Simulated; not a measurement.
How long does CCSD(T) take for CH8AlClSi2?

CH8AlClSi2 has 13 atoms, and is taken here as neutral and with spin multiplicity 1. A run at the CCSD(T)/def2-TZVPP level (311 basis functions) needed 6.3 min, on 4 threads of an Intel Xeon Platinum 8488C (Sapphire Rapids). Every run below took under ten minutes.

Neighbour distances include: Si–Cl 2.17 Å, Al–Cl 2.52 Å, Si–Si 2.33 Å, Al–Si 2.47 Å. Single points, computed with an electronic-structure code. Each run used 4 threads of an Intel Xeon Platinum 8488C (Sapphire Rapids).

Method     Basis                       Energy (hartree)  Correlation energy (hartree)  HOMO–LUMO gap (eV)  Dipole (D)  Wall time  Notes
PBE-D4     def2-TZVPP (311 functions)  −1323.96144       –                             4.16                2.75        2.7 s      also forces
r²SCAN-D4  def2-TZVPP (311 functions)  −1324.50838       –                             4.64                2.84        4.4 s      also forces
PBE0-D4    def2-TZVPP (311 functions)  −1324.09167       –                             5.95                –           4.0 s
ωB97M-V    def2-TZVPP (311 functions)  −1324.51956       –                             9.56                2.73        12 s       also forces
ωB97X-V    def2-TZVPP (311 functions)  −1324.43379       –                             10.06               –           8.5 s
B2PLYP     def2-TZVPP (311 functions)  −1324.10348       –                             –                   –           6.5 s      21 frozen orbitals
MP2        def2-QZVPP (577 functions)  −1322.71314       −0.75884                      –                   –           26 s       21 frozen orbitals
CCSD(T)    def2-TZVPP (311 functions)  −1322.72782       −0.81280                      –                   –           6.3 min    21 frozen orbitals

With matching settings and hardware, r²SCAN-D4/def2-TZVPP took about 1.6 times as long as PBE-D4/def2-TZVPP, and ωB97M-V/def2-TZVPP about 4.5 times. No ratio to PBE-D4/def2-TZVPP is drawn for the other higher levels, since the runs differ in settings.

The CCSD(T)/def2-TZVPP run was launched with:
    dft run in.yaml --threads 4 --pin off --events-out ev --progress --plain --max-ram 10444MiB

Times are wall-clock times, each measured once on a shared host, where other jobs can slow it. The program was a development build of December 2026, and later builds may differ in speed. Unless noted, its times include a search for a lower state from other starts. The results hold for the settings shown, and need not be converged.
